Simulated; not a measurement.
# What PBE and CCSD(T) cost for C2H12GaNSi2

C2H12GaNSi2 has 18 atoms, and is taken here as neutral and with spin multiplicity 1. A run at the CCSD(T)/def2-TZVPP level (393 basis functions) finished in 28 s, on one NVIDIA H100 GPU and 4 threads of an AMD EPYC 7R13 (Zen 3). Every run below took under a minute.

Neighbour distances include: Ga–N 1.88 Å, Ga–C 1.96 Å, Si–N 1.73 Å, Si–H 1.49 Å. The geometry need not be a minimum. Single points, run with an electronic-structure code. Each run used one NVIDIA H100 GPU and 4 threads of an AMD EPYC 7R13 (Zen 3).

| Method | Basis | Energy (hartree) | Correlation energy (hartree) | HOMO–LUMO gap (eV) | Wall time | Notes |
| --- | --- | --- | --- | --- | --- | --- |
| BLYP-D4 | def2-TZVPP (393 functions) | −2642.18021 | – | – | 4.0 s |  |
| PBE-D4 | def2-TZVPP (393 functions) | −2641.38752 | – | – | 4.8 s |  |
| B97M-V | def2-TZVPP (393 functions) | −2641.64398 | – | – | 8.5 s |  |
| r²SCAN-D4 | def2-TZVPP (393 functions) | −2642.02458 | – | – | 4.4 s |  |
| B3LYP-D4 | def2-TZVPP (393 functions) | −2642.30074 | – | – | 4.9 s |  |
| PBE0-D4 | def2-TZVPP (393 functions) | −2641.51173 | – | 6.72 | 8.0 s |  |
| ωB97M-V | def2-TZVPP (393 functions) | −2641.93544 | – | – | 8.5 s |  |
| PBE-QIDH | def2-TZVPP (393 functions) | −2640.98138 | – | – | 8.0 s | 22 frozen orbitals |
| MP2 | def2-QZVPP (760 functions) | −2639.86604 | −1.36296 | – | 17 s | 22 frozen orbitals |
| RPA@PBE | def2-TZVPP (393 functions) | −2640.15846 | −1.81541 | – | 9.0 s | 22 frozen orbitals |
| CCSD(T) | def2-TZVPP (393 functions) | −2639.60623 | −1.16851 | – | 28 s | 22 frozen orbitals |

No ratio to PBE-D4/def2-TZVPP is drawn for the higher levels, because of different settings or a GPU on a shared host.

The CCSD(T)/def2-TZVPP run was launched with `dft run in.yaml --threads 4 --pin off --events-out ev --progress --plain --max-ram 66560MiB --backend cuda --devices 0, --max-vram 37GiB`.

Times are wall-clock times, each measured once on a host shared with other jobs, which makes it rough. Other jobs may have used the GPU too. The program was a development build of December 2026, and later builds may differ in speed. Unless noted, its times include a search for a lower state from other starts. The results hold for the settings shown, and need not be converged.
